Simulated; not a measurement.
Timings for KNa4: CAM-B3LYP and B97

KNa4 has 5 atoms, and is taken here with a charge of +1 and with spin multiplicity 3, which need not be its ground state. A run at the B97/def2-SVPD level (99 basis functions) needed 48 s, on 4 threads of an Arm Neoverse V2. Every run below took under a minute.

Neighbour distances: K–Na 3.84 to 4.34 Å, Na–Na 3.29 to 3.63 Å. The geometry need not be a minimum. Single point with forces, run with an electronic-structure code. Settings: def2-SVPD (99 functions); unrestricted; no search from other starts. B97 took 48 s on 4 threads of an Arm Neoverse V2. Result: energy −1248.42895 hartree.

Another geometry was used too. Neighbour distances: K–Na 3.73 to 4.24 Å, Na–Na 3.24 to 3.88 Å. The geometry need not be a minimum. Single point with forces, run with an electronic-structure code. Settings: 6-31G (79 functions); unrestricted; no search from other starts. CAM-B3LYP took 12 s on 4 threads of an Arm Neoverse V2. Result: energy −1248.81477 hartree.

The B97/def2-SVPD run was launched with:
    dft run in.yaml --threads 4 --pin off --events-out ev --progress --plain --max-ram 4787MiB

Times are wall-clock times, each measured once on a shared host, where other jobs can slow it. The program was a development build of December 2026, and later builds may differ in speed. The results hold for the settings shown, and need not be converged.
